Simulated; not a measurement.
Timings for C5HBClF7O2: LDA, CCSD(T) and more

C5HBClF7O2 (SMILES F[B-]1(Cl)OC(C(F)(F)F)=CC(C(F)(F)F)=[O+]1) has 17 atoms, and is taken here as neutral and with spin multiplicity 1. A run at the CCSD(T)/def2-TZVPP level (521 basis functions) needed 91 s, on one NVIDIA H100 GPU and 11 threads of an AMD EPYC 7R13 (Zen 3). Every run below took under five minutes.

Neighbour distances include: B–Cl 1.82 Å, C–F 1.33 Å, B–F 1.34 Å, C–O 1.27 Å. Single points, run with an electronic-structure code. Hardware for each run: one NVIDIA H100 GPU and 11 threads of an AMD EPYC 7R13 (Zen 3).

Method     Basis                       Energy (hartree)  Correlation energy (hartree)  HOMO–LUMO gap (eV)  Dipole (D)  Wall time  Notes
LDA        def2-TZVPP (521 functions)  −1517.27089       –                             2.62                –           2.1 s
revPBE-D4  def2-TZVPP (521 functions)  −1525.79184       –                             2.77                –           2.3 s
B97M-V     def2-TZVPP (521 functions)  −1525.78684       –                             3.27                –           3.6 s
r²SCAN-D4  def2-TZVPP (521 functions)  −1525.68702       –                             3.09                4.15        3.2 s      also forces
BHLYP-D4   def2-TZVPP (521 functions)  −1525.73958       –                             7.02                –           2.4 s
HSE06-D4   def2-TZVPP (521 functions)  −1524.91444       –                             4.07                –           3.2 s
PBE0-D4    def2-TZVPP (521 functions)  −1524.96783       –                             4.85                –           2.8 s
PBE-QIDH   def2-TZVPP (521 functions)  −1524.72643       –                             –                   –           4.0 s      20 frozen orbitals
MP2        def2-QZVPP (955 functions)  −1524.10592       −3.51391                      –                   –           6.0 s      20 frozen orbitals
RPA@PBE    def2-TZVPP (521 functions)  −1525.19731       −4.86930                      –                   –           4.0 s      20 frozen orbitals
CCSD(T)    def2-TZVPP (521 functions)  −1523.91210       −3.37760                      –                   –           91 s       20 frozen orbitals

No ratio to LDA/def2-TZVPP is drawn for the higher levels, because of different settings or a GPU on a shared host.

The CCSD(T)/def2-TZVPP run was launched with:
    dft run in.yaml --threads 11 --pin off --events-out ev --progress --plain --max-ram 174080MiB --backend cuda --devices 0, --max-vram 75GiB

Each time is the wall time of a single run on a shared host, where other jobs can slow it. The times of the program are those of a development build of December 2026. Unless noted, its times include a search for a lower state from other starts. Results belong to these settings; their convergence is not shown here.
